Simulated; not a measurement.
How long does PBE0 take for C2H4NSi?

C2H4NSi (SMILES [C+]#CN[SiH3]) has 8 atoms, and is taken here with a charge of +1 and with spin multiplicity 1. A geometry optimisation at the PBE0/cc-pVDZ level (80 basis functions) finished in 36 s, on 1 thread of an Arm Neoverse V2.

Neighbour distances at the start include: Si–N 1.83 Å, C–N 1.28 Å, C–C 1.24 Å, Si–H 1.45 to 1.48 Å. Geometry optimisations, run with an electronic-structure code.

Method  Basis                    Energy (hartree)  Wall time  Hardware
BLYP    def2-SVP (80 functions)  −422.14082        24 s       1 thread, Intel Xeon Platinum 8375C (Ice Lake)
PBE0    cc-pVDZ (80 functions)   −422.08927        36 s       1 thread, Arm Neoverse V2

No ratio is drawn from the two times, since the runs differ in hardware and settings.

The PBE0/cc-pVDZ run was launched with:
    dft run input.yaml --threads 1 --pin off --max-ram 2048MiB --backend cpu --events-out ev --progress --plain --runs-dir out

Times are wall-clock times, each measured once on a host shared with other jobs, which makes it rough. The program was a development build of December 2026, and later builds may differ in speed. Unless noted, its times include a search for a lower state from other starts. The results hold for the settings shown, and need not be converged.
